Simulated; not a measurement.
Timings for Ge5Te: PBE, RPA@PBE and more

Ge5Te has 6 atoms, and is taken here as neutral and with spin multiplicity 1. A run at the RPA@PBE/def2-TZVP level (290 basis functions) took 21 s, on 4 threads of an Arm Neoverse V1, building on an earlier run. Every run below took under a minute.

Neighbour distances: Ge–Te 2.65 to 2.88 Å, Ge–Ge 2.40 to 2.92 Å. Single points, computed with an electronic-structure code. Settings: no search from other starts. Each one ran with 4 threads of an Arm Neoverse V1.

Method     Basis                      Energy (hartree)  Correlation energy (hartree)  HOMO–LUMO gap (eV)  Dipole (D)  Wall time  Notes
LDA        def2-TZVP (290 functions)  −10637.09238      –                             1.68                –           4.2 s      core potential; started from an earlier run
PBE-D4     def2-TZVP (290 functions)  −10651.66738      –                             1.71                –           7.5 s      core potential; started from an earlier run
r²SCAN-D4  def2-TZVP (290 functions)  −10653.25699      –                             1.88                –           17 s       core potential; started from an earlier run
HF         STO-3G (117 functions)     −16805.89540      –                             7.85                –           2.6 s
PBE0-D4    def2-TZVP (290 functions)  −10651.91726      –                             3.04                0.47        37 s       core potential; started from an earlier run; also forces
PBE-QIDH   def2-TZVP (290 functions)  −10650.08170      –                             –                   –           32 s       49 frozen orbitals; core potential; started from an earlier run
MP2        def2-TZVP (290 functions)  −10645.60073      −1.69322                      –                   –           24 s       49 frozen orbitals; core potential; started from an earlier run
RPA@PBE    def2-TZVP (290 functions)  −10646.10519      −2.32718                      –                   –           21 s       49 frozen orbitals; core potential; started from an earlier run

No ratio to PBE-D4/def2-TZVP is drawn for the higher levels, because of different settings or a start from an earlier run.

The RPA@PBE/def2-TZVP run was launched with:
    dft run in.yaml --threads 4 --pin off --events-out ev --progress --plain --max-ram 4787MiB

Times are wall-clock times, each measured once on a shared host, where other jobs can slow it. The times of the program are those of a development build of December 2026. Results belong to these settings; their convergence is not shown here.
